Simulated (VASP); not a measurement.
# Timings for Be4Si: revPBE and r²SCAN

The system is a crystal of composition Be4Si. A run at the r²SCAN level (10 atoms, 9×9×5 k mesh) finished in 3.1 min in VASP, with 1 MPI rank on an Intel Xeon 6975P-C (Granite Rapids). Every run below took under five minutes.

Cell: 10 atoms, space group P4/nmm, edges of 3.656, 3.656 and 7.651 Å, angles of 90°, 10.23 Å³ per atom. Single point with forces, stress and fields on a grid, computed with VASP 6.6.1. Settings: plane waves to 660 eV with PAW (Be, Si); a 9×9×5 k mesh; no spin polarisation. r²SCAN took 3.1 min with 1 MPI rank on an Intel Xeon 6975P-C (Granite Rapids). Result: no gap, pressure 6.4 GPa, largest force 1.889 eV/Å.

The forces show that the atoms are well away from equilibrium. The time of r²SCAN includes a first step with PBE, which took 56 s.

Another cell: 10 atoms, space group P4/nmm, edges of 3.602, 3.602 and 7.537 Å, angles of 90°, 9.78 Å³ per atom. Single point with forces and stress, run with VASP 6.6.1. Settings: plane waves to 520 eV with PAW (Be, Si); a 5×5×3 shifted k mesh; no spin polarisation. revPBE took 31 s with 1 MPI rank on an Intel Xeon Platinum 8259CL (Cascade Lake). Result: no gap, pressure 15.0 GPa, largest force 2.102 eV/Å.

The forces show that the atoms are well away from equilibrium.

Each step of the r²SCAN run was launched with `mpirun -np 1 vasp_std > vasp.out`.

Each time is the wall time of a single run on a host shared with other jobs, which makes it rough. Results belong to these settings; their convergence is not shown here.
